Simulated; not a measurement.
# How long does r²SCAN take for TeBr2?

The system is a crystal of composition TeBr2. A run at the r²SCAN level (6 atoms, 4×4×8 k mesh) needed 40 s, on 1 thread of an Arm Neoverse V1. Every run below took under a minute.

Cell: 6 atoms, space group P4_2/mnm, edges of 8.576, 8.576 and 3.942 Å, angles of 90°, 48.32 Å³ per atom. Single points, computed with an electronic-structure code. Settings: a 4×4×8 k mesh; no spin polarisation. Each run used 1 thread of an Arm Neoverse V1.

| Method | Basis | Gap (eV) | Pressure (GPa) | Largest force (eV/Å) | Wall time | Notes |
| --- | --- | --- | --- | --- | --- | --- |
| PBE | PAW, 420 eV | 0.65 | – | – | 28 s | started from an earlier run; also analysis of states |
| r²SCAN | PAW, 500 eV | 0.93 | −0.5 | 0.105 | 40 s | also forces and stress |

No ratio is drawn from the two times, since the runs differ in settings.

The r²SCAN run was launched with `dft run input.yaml --threads 1 --pin off --max-ram 2560MiB --backend cpu --events-out ev --progress --plain --runs-dir out`.

Times are wall-clock times, each measured once on a shared host, where other jobs can slow it. The program was a development build of December 2026, and later builds may differ in speed. Gaps are read on the k mesh, which can miss the band edges. Results belong to these settings; their convergence is not shown here.
